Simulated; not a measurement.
# Timings for C3H3O: PBE, CCSD(T) and more

C3H3O (SMILES C=CC#[O+]) has 7 atoms, and is taken here with a charge of +1 and with spin multiplicity 1. A run at the CCSD(T)/def2-QZVPP level (314 basis functions) finished in 29 min, on 4 threads of an Arm Neoverse N1.

Neighbour distances: C–O 1.12 Å, C–C 1.34 to 1.39 Å, C–H 1.08 to 1.09 Å. Single points, run with an electronic-structure code. Each run used 4 threads of an Arm Neoverse N1.

| Method | Basis | Energy (hartree) | Correlation energy (hartree) | Wall time | Notes |
| --- | --- | --- | --- | --- | --- |
| LDA | def2-TZVPP | −189.46220 | – | 0.79 s |  |
| PBE-D4 | def2-TZVPP | −190.86012 | – | 1.3 s |  |
| r²SCAN-D4 | def2-TZVPP | −190.97759 | – | 2.6 s |  |
| B3LYP-D4 | def2-TZVPP | −191.09299 | – | 1.7 s |  |
| PBE0-D4 | def2-SVP (71 functions) | −190.64346 | – | 0.62 s |  |
| ωB97M-V | def2-TZVPP | −191.01585 | – | 4.7 s |  |
| B2PLYP | def2-TZVPP | −190.93757 | – | 2.8 s | 4 frozen orbitals |
| CCSD(T) | def2-TZVPP | −190.70001 | −0.71342 | 22 s | 4 frozen orbitals |
| CCSD(T) | def2-QZVPP (314 functions) | −190.74900 | −0.75414 | 29 min | 4 frozen orbitals |

At the same numerical settings on the same kind of machine, ωB97M-V/def2-TZVPP took about 3.7 times as long as PBE-D4/def2-TZVPP, B2PLYP/def2-TZVPP about 2.2 times and CCSD(T)/def2-TZVPP about 18 times. No ratio to PBE-D4/def2-TZVPP is drawn for PBE0-D4/def2-SVP or CCSD(T)/def2-QZVPP, since the runs differ in settings.

The CCSD(T)/def2-QZVPP run was launched with `dft run input.yaml --threads 4 --pin off --max-ram 10240MiB --backend cpu --events-out ev --progress --plain --runs-dir out`.

Times are wall-clock times, each measured once on a shared host, where other jobs can slow it. The program was a development build of December 2026, and later builds may differ in speed. Unless noted, its times include a search for a lower state from other starts. The results hold for the settings shown, and need not be converged.
